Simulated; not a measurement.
# NbAl31N32: results and run times by method

The system is a supercell of composition NbAl31N32. A run at the HSE06 level (64 atoms, 1×1×1 shifted k mesh) needed 1.9 min, on 7 threads of an Arm Neoverse V2. Every run below took under five minutes.

Cell: 64 atoms, edges of 8.755 Å, angles of 90°, 10.49 Å³ per atom. Single points with forces, populations and analysis of states, computed with an electronic-structure code. Settings: a 1×1×1 shifted k mesh; no spin polarisation; symmetry off.

| Method | Basis | Gap (eV) | Largest force (eV/Å) | Wall time | Hardware |
| --- | --- | --- | --- | --- | --- |
| LDA | PAW, 420 eV | 0.43 | 0.069 | 19 s | 1 × NVIDIA H100 + 2 threads, AMD EPYC 7R13 (Zen 3) |
| PBE | PAW, 420 eV | 0.49 | 0.205 | 22 s | 1 × NVIDIA H100 + 2 threads, AMD EPYC 7R13 (Zen 3) |
| r²SCAN | PAW, 500 eV | 0.71 | 0.585 | 19 s | 7 threads, Arm Neoverse V2 |
| HSE06 | PAW, 420 eV | 1.34 | 0.584 | 1.9 min | 7 threads, Arm Neoverse V2 |
| PBE0 | PAW, 420 eV | 2.07 | 0.627 | 59 s | 1 × NVIDIA H100 + 2 threads, AMD EPYC 7R13 (Zen 3) |

No ratio to PBE is drawn for r²SCAN, HSE06 or PBE0, because of different hardware or settings or a GPU on a shared host. From PBE to HSE06 the gap goes from 0.49 to 1.34 eV.

The HSE06 run was launched with `dft run in.yaml --threads 7 --pin off --max-ram 13300MiB --runs-dir r --events-out ev --progress --plain`.

Each time is the wall time of a single run on a host shared with other jobs, which makes it rough. Other jobs may have used the GPU too. The times of the program are those of a development build of December 2026. Gaps lie between the cell's highest filled and lowest empty level on the k mesh. The 1×1×1 mesh is coarse, and a denser one would cost more. The results hold for the settings shown, and need not be converged.
